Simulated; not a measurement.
# C10H24Ge: results and run times by method

C10H24Ge has 35 atoms, and is taken here as neutral and with spin multiplicity 1. A run at the RPA@PBE/def2-SVP level (292 basis functions) took 23 s, on 4 threads of an Intel Xeon Platinum 8488C (Sapphire Rapids), building on an earlier run. Every run below took under a minute.

Neighbour distances: Ge–C 1.98 to 1.99 Å, C–C 1.53 to 1.54 Å, C–H 1.11 Å. Single points, computed with an electronic-structure code. Settings: no search from other starts; started from an earlier run. Each run used 4 threads of an Intel Xeon Platinum 8488C (Sapphire Rapids).
- PBE-D4 (def2-SVP, 292 functions): 4.8 s; energy −2471.12862 hartree, HOMO–LUMO gap 6.66 eV
- r²SCAN-D4 (def2-TZVP, 502 functions; also forces): 24 s; energy −2472.42462 hartree, HOMO–LUMO gap 7.07 eV, dipole 0.09 D
- PBE0-D4 (def2-SVP, 292 functions): 11 s; energy −2471.27486 hartree, HOMO–LUMO gap 8.75 eV
- MP2 (def2-SVP, 292 functions; 19 frozen orbitals): 13 s; energy −2469.18319 hartree, correlation energy −1.69426 hartree
- RPA@PBE (def2-SVP, 292 functions; 19 frozen orbitals): 23 s; energy −2470.20585 hartree, correlation energy −2.80432 hartree

No ratio to PBE-D4/def2-SVP is drawn for the higher levels, because of different settings or a start from an earlier run.

The RPA@PBE/def2-SVP run was launched with `dft run in.yaml --threads 4 --pin off --events-out ev --progress --plain --max-ram 6963MiB`.

Times are wall-clock times, each measured once on a shared host, where other jobs can slow it. The program was a development build of December 2026, and later builds may differ in speed. Results belong to these settings; their convergence is not shown here.
